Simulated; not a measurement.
# C4H3BrF2O at 3 levels of theory: results, times and hardware

C4H3BrF2O (SMILES CC(=O)C(F)=C(F)Br) has 11 atoms, and is taken here as neutral and with spin multiplicity 1. A run at the CCSD(T)/def2-SVP level (145 basis functions) finished in 57 s, on 4 threads of an Arm Neoverse V1.

Neighbour distances include: C–Br 1.85 Å, C–F 1.31 to 1.34 Å, C–O 1.21 Å, C–C 1.35 to 1.50 Å. Single points, run with an electronic-structure code. Hardware for each run: 4 threads of an Arm Neoverse V1.
- MP2 (def2-TZVPP, 307 functions; 16 frozen orbitals): 11 s; energy −3001.12632 hartree, correlation energy −1.63174 hartree
- CCSD(T) (def2-SVP, 145 functions; 16 frozen orbitals): 57 s; energy −3000.03413 hartree, correlation energy −1.37205 hartree

No ratio is drawn from the two times, since the runs differ in settings.

Another geometry was used too. Neighbour distances include: C–Br 1.86 Å, C–F 1.33 to 1.35 Å, C–O 1.21 Å, C–C 1.34 to 1.50 Å. Single point, run with an electronic-structure code. Settings: def2-SVP (145 functions); no search from other starts. r²SCAN-D4 took 2.2 s on 4 threads of an Arm Neoverse V1. Result: energy −3002.39609 hartree.

The CCSD(T)/def2-SVP run was launched with `dft run input.yaml --threads 4 --pin off --max-ram 7830MiB --events-out events.jsonl --progress --plain --runs-dir runs`.

Times are wall-clock times, each measured once on a host shared with other jobs, which makes it rough. The times of the program are those of a development build of December 2026. Unless noted, its times include a search for a lower state from other starts. Results belong to these settings; their convergence is not shown here.
